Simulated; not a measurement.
# How long does CCSD(T) take for C5H9NO?

C5H9NO (SMILES C=C(C)C=C(N)O) has 16 atoms, and is taken here as neutral and with spin multiplicity 1. A run at the CCSD(T)/def2-SVP level (143 basis functions) needed 84 s, on 2 threads of an Intel Xeon at 2.5 GHz (Skylake/Cascade Lake).

Neighbour distances include: C–O 1.36 Å, C–N 1.39 Å, C–C 1.35 to 1.51 Å, O–H 0.97 Å. Single points, run with an electronic-structure code. Each one ran with 2 threads of an Intel Xeon at 2.5 GHz (Skylake/Cascade Lake).

| Method | Basis | Energy (hartree) | Correlation energy (hartree) | Wall time | Notes |
| --- | --- | --- | --- | --- | --- |
| MP2 | def2-TZVPP (343 functions) | −325.25577 | −1.27288 | 34 s | 7 frozen orbitals |
| CCSD(T) | def2-SVP (143 functions) | −324.74284 | −1.12997 | 84 s | 7 frozen orbitals |

No ratio is drawn from the two times, since the runs differ in settings.

Another geometry was used too. Neighbour distances include: C–O 1.36 Å, C–N 1.40 Å, C–C 1.33 to 1.50 Å, O–H 0.96 Å. Single point, computed with an electronic-structure code. Settings: def2-SVP (143 functions); no search from other starts. r²SCAN-D4 took 5.1 s on 2 threads of an Intel Xeon at 2.5 GHz (Skylake/Cascade Lake). Result: energy −325.46274 hartree, HOMO–LUMO gap 4.09 eV.

The CCSD(T)/def2-SVP run was launched with `dft run input.yaml --threads 2 --pin off --max-ram 5220MiB --events-out events.jsonl --progress --plain --runs-dir runs`.

Times are wall-clock times, each measured once on a host shared with other jobs, which makes it rough. The times of the program are those of a development build of December 2026. Unless noted, its times include a search for a lower state from other starts. The results hold for the settings shown, and need not be converged.
